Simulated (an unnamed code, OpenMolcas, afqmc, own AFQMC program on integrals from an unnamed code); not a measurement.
# What PBE and full CI cost for BH

BH has 2 atoms, and is taken here with a charge of +1 and with spin multiplicity 2. A run at the full CI/cc-pVQZ level (85 basis functions) took 7.0 s in the unnamed code, on 1 thread of an Arm Neoverse V1.

Neighbour distances: B–H 1.24 Å. Single points, computed with the unnamed code.

| Method | Basis | Energy (hartree) | Correlation energy (hartree) | Wall time | Hardware | Notes |
| --- | --- | --- | --- | --- | --- | --- |
| PBE | cc-pVQZ (85 functions) | −24.88833 | – | 0.84 s | 1 thread, Arm Neoverse V1 | unrestricted |
| r²SCAN | cc-pVQZ (85 functions) | −24.92037 | – | 1.4 s | 1 thread, Arm Neoverse V1 | unrestricted |
| HF | cc-pVQZ (85 functions) | −24.82119 | – | 0.45 s | 1 thread, Arm Neoverse V1 | unrestricted |
| B3LYP | cc-pVQZ (85 functions) | −24.94412 | – | 0.84 s | 1 thread, Arm Neoverse V1 | unrestricted |
| PBE0 | cc-pVQZ (85 functions) | −24.89867 | – | 0.78 s | 1 thread, Arm Neoverse V1 | unrestricted |
| ωB97M-V | cc-pVQZ (85 functions) | −24.92312 | – | 1.7 s | 1 thread, Arm Neoverse V1 | unrestricted |
| B2PLYP | cc-pVQZ (85 functions) | −24.91666 | – | 1.1 s | 1 thread, Arm Neoverse V1 | 1 frozen orbital; unrestricted |
| RPA@PBE | cc-pVQZ (85 functions) | −24.93855 | −0.12263 | 1.2 s | 1 thread, Arm Neoverse V1 | 1 frozen orbital; unrestricted |
| CCSD(T) | cc-pVQZ (85 functions) | −24.87578 | −0.05458 | 3.2 s | 1 thread, Arm Neoverse V1 | 1 frozen orbital; unrestricted |
| CCSD(T) | def2-QZVPP (87 functions) | −24.87575 | −0.05439 | 7.0 s | 1 × NVIDIA H100 + 1 thread, AMD EPYC 7R13 (Zen 3) | 1 frozen orbital; unrestricted |
| CCSDT | cc-pVQZ (85 functions) | −24.87607 | −0.05487 | 44 s | 1 thread, Arm Neoverse V1 | 1 frozen orbital; unrestricted |
| CCSDT(Q) | def2-SVP (19 functions) | −24.83632 | −0.04719 | 1.1 s | 1 thread, Arm Neoverse V1 | 1 frozen orbital; restricted open-shell |
| full CI | cc-pVQZ (85 functions) | −24.87605 | – | 7.0 s | 1 thread, Arm Neoverse V1 | 1 frozen orbital; restricted open-shell |

No ratio to PBE/cc-pVQZ is drawn for the higher levels, because of different hardware or settings or searches for a lower state. CCSDT/cc-pVQZ lies 0.29 millihartree below CCSD(T)/cc-pVQZ.

The geometry is the same as above. Single point, run with afqmc (an in-house AFQMC program). Settings: cc-pVTZ (44 functions); unrestricted; 3 correlated electrons; integrals made beforehand. AFQMC/HF (phaseless, with the HF trial state; statistical error 0.43 millihartree) result: energy −24.87261 hartree.

Another geometry was used too. Neighbour distances: B–H 1.23 Å. Single points, computed with OpenMolcas 26.06. Settings: 6-31G** (19 functions). Each one ran with 1 thread of an Arm Neoverse V2.

| Method | Energy (hartree) | Notes |
| --- | --- | --- |
| PBE | −24.88253 | unrestricted |
| r²SCAN | −24.91384 | unrestricted |
| HF | −24.81531 | unrestricted |
| B3LYP | −24.93831 | unrestricted |
| CCSD(T) | −24.86131 | 1 frozen orbital; restricted open-shell |

The full CI/cc-pVQZ run was launched with `dft run in.yaml --threads 1 --pin off --events-out ev --progress --plain --max-ram 2393MiB`.

Times are wall-clock times, each measured once on a host shared with other jobs, which makes it rough. Other jobs may have used the GPU too. The times of the unnamed code are those of a development build of December 2026. Unless noted, its times include a search for a lower state from other starts. Results belong to these settings; their convergence is not shown here.
